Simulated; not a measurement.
What HF and r²SCAN cost for CH3AlGa

CH3AlGa has 6 atoms, and is taken here with a charge of −1 and with spin multiplicity 3, which need not be its ground state. A run at the r²SCAN-D4/def2-SVPD level (106 basis functions) took 11 s, on 2 threads of an AMD EPYC (Zen 3). Every run below took under a minute.

Neighbour distances: Ga–C 2.07 Å, Al–C 1.96 Å, Al–H 1.72 Å, C–H 1.13 Å. No bond of normal length joins CH2AlGa and H, which come within 2.07 Å. Single points, run with an electronic-structure code. Settings: unrestricted. Hardware for each run: 2 threads of an AMD EPYC (Zen 3).

Method     Basis                      Energy (hartree)  Wall time  Notes
r²SCAN-D4  def2-SVPD (106 functions)  −2206.67860       11 s       no search from other starts
HF         STO-3G (35 functions)      −2178.83645       27 s

No ratio is drawn from the two times, since the runs differ in settings. ⟨S²⟩ of the unrestricted determinant reaches 2.96, against 2.00 for a pure spin state.

The r²SCAN-D4/def2-SVPD run was launched with:
    dft run input.yaml --threads 2 --pin off --max-ram 4350MiB --events-out events.jsonl --progress --plain --runs-dir runs

Each time is the wall time of a single run on a host shared with other jobs, which makes it rough. The program was a development build of December 2026, and later builds may differ in speed. Unless noted, its times include a search for a lower state from other starts. Results belong to these settings; their convergence is not shown here.
